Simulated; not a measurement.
# How long does CCSD(T) take for BSiH4Cl?

BSiH4Cl (SMILES B[SiH2]Cl) has 7 atoms, and is taken here as neutral and with spin multiplicity 1. A run at the CCSD(T)/def2-TZVPP level (171 basis functions) took 15 s, on 2 threads of an Arm Neoverse V2. Every run below took under a minute.

Neighbour distances: Si–Cl 2.06 Å, B–Si 2.00 Å, Si–H 1.49 Å, B–H 1.19 to 1.20 Å. Single points, computed with an electronic-structure code. Each one ran with 2 threads of an Arm Neoverse V2.

| Method | Basis | Energy (hartree) | Correlation energy (hartree) | HOMO–LUMO gap (eV) | Dipole (D) | Wall time | Notes |
| --- | --- | --- | --- | --- | --- | --- | --- |
| LDA | def2-TZVPP (171 functions) | −773.99899 | – | 3.07 | – | 0.75 s |  |
| revPBE-D4 | def2-TZVPP (171 functions) | −776.83877 | – | 3.35 | – | 1.3 s |  |
| B97M-V | def2-TZVPP (171 functions) | −776.79851 | – | 3.87 | – | 6.5 s |  |
| r²SCAN-D4 | def2-TZVPP (171 functions) | −776.90216 | – | 3.91 | 1.52 | 3.0 s | also forces |
| HSE06-D4 | def2-TZVPP (171 functions) | −776.65186 | – | 4.76 | – | 1.9 s |  |
| PBE0-D4 | def2-TZVPP (171 functions) | −776.66889 | – | 5.55 | – | 1.6 s |  |
| r²SCANh-D4 | def2-TZVPP (171 functions) | −776.89972 | – | 4.72 | – | 3.1 s |  |
| PBE-QIDH | def2-TZVPP (171 functions) | −776.49312 | – | – | – | 2.9 s | 11 frozen orbitals |
| MP2 | def2-QZVPP (317 functions) | −775.96170 | −0.44649 | – | – | 7.5 s | 11 frozen orbitals |
| RPA@PBE | def2-TZVPP (171 functions) | −776.21437 | −0.76009 | – | – | 2.5 s | 11 frozen orbitals |
| CCSD(T) | def2-TZVPP (171 functions) | −775.97105 | −0.47897 | – | – | 15 s | 11 frozen orbitals |

With matching settings and hardware, PBE-QIDH/def2-TZVPP took about 2.2 times as long as revPBE-D4/def2-TZVPP, RPA@PBE/def2-TZVPP about 1.9 times and CCSD(T)/def2-TZVPP about 12 times. No ratio to revPBE-D4/def2-TZVPP is drawn for r²SCAN-D4/def2-TZVPP or MP2/def2-QZVPP, since the runs differ in settings.

The CCSD(T)/def2-TZVPP run was launched with `dft run in.yaml --threads 2 --pin off --events-out ev --progress --plain --max-ram 4352MiB`.

Each time is the wall time of a single run on a shared host, where other jobs can slow it. The program was a development build of December 2026, and later builds may differ in speed. Unless noted, its times include a search for a lower state from other starts. Results belong to these settings; their convergence is not shown here.
